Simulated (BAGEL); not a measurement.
# BGePH5 at 3 levels of theory: results, times and hardware

BGePH5 has 8 atoms, and is taken here with a charge of +1 and with spin multiplicity 1. A run at the B3LYP/6-31G* level (74 basis functions) took 30 s in BAGEL, on 1 thread of an Arm Neoverse V2. Every run below took under a minute.

Neighbour distances include: Ge–P 2.30 Å, B–P 1.78 Å, Ge–H 1.50 to 1.51 Å, P–H 1.40 Å. Single points, computed with BAGEL 1.2.2. Settings: 6-31G* (74 functions); density fitting with qzvpp-jkfit. Each one ran with 1 thread of an Arm Neoverse V2.
- HF: 2.6 s; energy −2443.02947 hartree, HOMO–LUMO gap 9.83 eV
- B3LYP: 30 s; energy −2445.59116 hartree, HOMO–LUMO gap 3.43 eV
- PBE0: 14 s; energy −2445.08739 hartree, HOMO–LUMO gap 3.85 eV

No ratio to HF is drawn for B3LYP or PBE0, because of a very short run.

The B3LYP run was launched with `BAGEL_NUM_THREADS=1 BAGEL input.json > input.out`.

Each time is the wall time of a single run on a shared host, where other jobs can slow it. Results belong to these settings; their convergence is not shown here.
